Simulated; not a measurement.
# The cost of calculations on CH2BNaSi

CH2BNaSi has 6 atoms, and is taken here as neutral and with spin multiplicity 1. A run at the CCSD(T)/def2-TZVPP level (164 basis functions) finished in 34 s, on 2 threads of an Intel Xeon Platinum 8259CL (Cascade Lake). Every run below took under a minute.

Neighbour distances include: Si–C 1.77 Å, B–Si 2.05 Å, Na–C 2.23 Å, B–C 1.47 Å. Single points, computed with an electronic-structure code. Settings: def2-TZVPP (164 functions). Each run used 2 threads of an Intel Xeon Platinum 8259CL (Cascade Lake).
- PBE-D4: 3.5 s; energy −515.54849 hartree
- r²SCAN-D4: 6.0 s; energy −515.80095 hartree
- B3LYP-D4: 6.0 s; energy −515.94556 hartree
- PBE0-D4: 4.0 s; energy −515.59437 hartree, HOMO–LUMO gap 3.93 eV
- ωB97M-V: 12 s; energy −515.83967 hartree
- CCSD(T) (8 frozen orbitals): 34 s; energy −515.04326 hartree, correlation energy −0.59950 hartree

With matching settings and hardware, r²SCAN-D4 took about 1.7 times as long as PBE-D4, ωB97M-V about 3.3 times and CCSD(T) about 9.7 times.

The CCSD(T) run was launched with `dft run in.yaml --threads 2 --pin off --events-out ev --progress --plain --max-ram 4352MiB`.

Each time is the wall time of a single run on a shared host, where other jobs can slow it. The program was a development build of December 2026, and later builds may differ in speed. Unless noted, its times include a search for a lower state from other starts. Results belong to these settings; their convergence is not shown here.
